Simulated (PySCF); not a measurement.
# C8H10 at 2 levels of theory: results, times and hardware

C8H10 (SMILES CC#CCC#CCC) has 18 atoms, and is taken here as neutral and with spin multiplicity 1. An NMR calculation at the PBE0/pcSseg-1 level (186 basis functions) finished in 26 s in PySCF, on 1 thread of an Arm Neoverse V2.

Neighbour distances: C–C 1.20 to 1.53 Å, C–H 1.09 to 1.10 Å. NMR calculations, computed with PySCF 2.14.0 (with in-house routines). Settings: density fitting. Hardware for each run: 1 thread of an Arm Neoverse V2.

| Method | Basis | Mean C shielding (ppm) | Mean H shielding (ppm) | HOMO–LUMO gap (eV) | Wall time | Notes |
| --- | --- | --- | --- | --- | --- | --- |
| BP86 | 6-31G (92 functions) | 154.7 | 30.75 | 6.30 | 7.5 s | continuum solvent, tetrahydrofuran |
| PBE0 | pcSseg-1 (186 functions) | 139.1 | 29.66 | 8.18 | 26 s | also field gradients and fields on a grid |

No ratio is drawn from the two times, since the runs differ in settings.

Each time is the wall time of a single run on a shared host, where other jobs can slow it. The results hold for the settings shown, and need not be converged.
